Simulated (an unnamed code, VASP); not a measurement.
# Zn16Se16F at 5 levels of theory: results, times and hardware

The system is a supercell of composition Zn16Se16F. A run at the HSE06 level (33 atoms, 1×1×1 shifted k mesh) took 9.0 min in the unnamed code, on 8 threads of an Arm Neoverse V1.

Cell: 33 atoms, edges of 9.812 Å, angles of 109.5°, 22.04 Å³ per atom. Single points with forces, computed with the unnamed code. Settings: spin-polarised; total moment held. Hardware for each run: 8 threads of an Arm Neoverse V1.

| Method | Basis | k mesh | Gap (eV) | Largest force (eV/Å) | Net moment (μB) | Wall time |
| --- | --- | --- | --- | --- | --- | --- |
| LDA | PAW (an earlier set), 420 eV | 1×1×1 shifted | 0.44 | 0.360 | 1.00 | 21 s |
| PBE | PAW (an earlier set), 420 eV | 2×2×2 shifted | 0.52 | 0.153 | 1.00 | 98 s |
| r²SCAN | PAW (an earlier set), 500 eV | 1×1×1 shifted | 1.07 | 0.253 | 1.00 | 43 s |
| HSE06 | PAW (an earlier set), 420 eV | 1×1×1 shifted | 1.79 | 0.252 | 1.00 | 9.0 min |

No ratio to PBE is drawn for r²SCAN or HSE06, since the runs differ in settings. From LDA to HSE06 the gap goes from 0.44 to 1.79 eV.

Cell: 33 atoms, edges of 9.812 Å, angles of 109.5°, 22.04 Å³ per atom. Its atoms' positions may differ from those above. Single points with forces, stress and populations, computed with VASP 6.6.1. Settings: plane waves to 520 eV with PAW (F, Se, Zn); a 1×1×1 k mesh; spin-polarised; total moment held.

| Method | Pressure (GPa) | Largest force (eV/Å) | Net moment (μB) | Hardware | Notes |
| --- | --- | --- | --- | --- | --- |
| PBE | 3.3 | 0.023 | 1.00 | 1 MPI rank, Intel Xeon Platinum 8375C (Ice Lake) |  |
| PBE0 | 1.5 | 0.159 | 1.00 | 1 × NVIDIA H100 + 4 MPI ranks, AMD EPYC 7R13 (Zen 3) | PRECFOCK = Fast; also fields on a grid |

The HSE06 run was launched with `dft run input.yaml --threads 8 --pin off --max-ram 19783MiB --backend cpu --events-out ev --progress --plain --runs-dir out`.

Each time is the wall time of a single run on a host shared with other jobs, which makes it rough. The times of the unnamed code are those of a development build of December 2026. With spin, its times can include a search for a lower state. Gaps lie between the cell's highest filled and lowest empty level on the k mesh. The 1×1×1 mesh is coarse, and a denser one would cost more. The results hold for the settings shown, and need not be converged.
